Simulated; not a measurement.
Ga2Si2H6O: results and run times by method

Ga2Si2H6O has 11 atoms, and is taken here with a charge of +1 and with spin multiplicity 2. A run at the RPA@HF/cc-pVTZ level (268 basis functions) finished in 10 s, on 4 threads of an Arm Neoverse V2. Every run below took under five minutes.

Neighbour distances include: Ga–Ga 2.55 Å, Ga–Si 2.13 to 2.85 Å, Ga–O 1.93 Å, Si–O 1.71 Å. The geometry need not be a minimum. Single point, run with an electronic-structure code. Settings: cc-pVTZ (268 functions); unrestricted; no search from other starts. RPA@HF (29 frozen orbitals) took 10 s on 4 threads of an Arm Neoverse V2. Result: energy −4503.48172 hartree, correlation energy −0.92050 hartree.

Another geometry was used too. Neighbour distances include: Ga–Ga 2.53 Å, Ga–Si 2.41 to 2.90 Å, Ga–O 1.85 Å, Si–O 1.65 Å. Single point with forces, computed with an electronic-structure code. Settings: cc-pVTZ (268 functions); unrestricted. HF took 68 s on 4 threads of an Arm Neoverse V2. Result: energy −4502.63006 hartree.

The RPA@HF run was launched with:
    dft run in.yaml --threads 4 --pin off --events-out ev --progress --plain --max-ram 10444MiB

Each time is the wall time of a single run on a shared host, where other jobs can slow it. The times of the program are those of a development build of December 2026. Unless noted, its times include a search for a lower state from other starts. The results hold for the settings shown, and need not be converged.
